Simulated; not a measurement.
GaAl3Sb4 at 2 levels of theory: results, times and hardware

The system is a periodic cell of composition GaAl3Sb4. A run at the HSE06 level (64 atoms, 1×1×1 shifted k mesh) finished in 55 s, on one NVIDIA GB300 GPU and 8 threads of an Arm Neoverse V2.

Cell: 64 atoms, space group P1, edges of 12.292 Å, angles of 90°, 29.02 Å³ per atom. Single point with forces, populations and analysis of states, computed with an electronic-structure code. Settings: plane waves to 420 eV with PAW; a 1×1×1 shifted k mesh; no spin polarisation; symmetry off. HSE06 took 55 s on one NVIDIA GB300 GPU and 8 threads of an Arm Neoverse V2. Result: gap 2.03 eV, largest force 0.069 eV/Å.

Starting cell: 64 atoms, space group P1, edges of 12.293 Å, angles of 90°, 29.02 Å³ per atom. Relaxation of the atoms and part of the cell, run with an electronic-structure code. Further output: populations. Settings: plane waves to 420 eV with PAW; a 1×1×1 shifted k mesh; no spin polarisation; symmetry off. PBEsol took 9.5 s on one NVIDIA GB300 GPU and 8 threads of an Arm Neoverse V2. Result: relaxed volume 29.02 Å³/atom, gap 1.28 eV.

The HSE06 run was launched with:
    dft run in.yaml --threads 8 --pin off --max-ram 118750MiB --runs-dir r --events-out ev --progress --plain --backend cuda --devices 0,

Times are wall-clock times, each measured once on a host shared with other jobs, which makes it rough. Other jobs may have used the GPU too. The times of the program are those of a development build of December 2026. Gaps are read on the k mesh, which can miss the band edges. The results hold for the settings shown, and need not be converged.
